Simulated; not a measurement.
# ZrN3H6Cl: results and run times by method

ZrN3H6Cl has 11 atoms, and is taken here as neutral and with spin multiplicity 1. A run at the r²SCAN-D4/def2-SVP level (121 basis functions) took 4.2 s, on 2 threads of an Arm Neoverse V1. Every run below took under ten seconds.

Neighbour distances include: Zr–Cl 2.72 Å, Zr–N 1.91 to 2.27 Å, N–N 1.47 Å, Zr–H 1.78 Å. Single points, computed with an electronic-structure code. Each one ran with 2 threads of an Arm Neoverse V1.

| Method | Basis | Energy (hartree) | HOMO–LUMO gap (eV) | Wall time | Notes |
| --- | --- | --- | --- | --- | --- |
| r²SCAN-D4 | def2-SVP (121 functions) | −674.69658 | 2.36 | 4.2 s | no search from other starts; core potential |
| HF | STO-3G (57 functions) | −4122.46283 | – | 0.61 s |  |

No cost ratio is given, since the runs differ in settings.

The r²SCAN-D4/def2-SVP run was launched with `dft run input.yaml --threads 2 --pin off --max-ram 5220MiB --events-out events.jsonl --progress --plain --runs-dir runs`.

Times are wall-clock times, each measured once on a host shared with other jobs, which makes it rough. The times of the program are those of a development build of December 2026. Unless noted, its times include a search for a lower state from other starts. The results hold for the settings shown, and need not be converged.
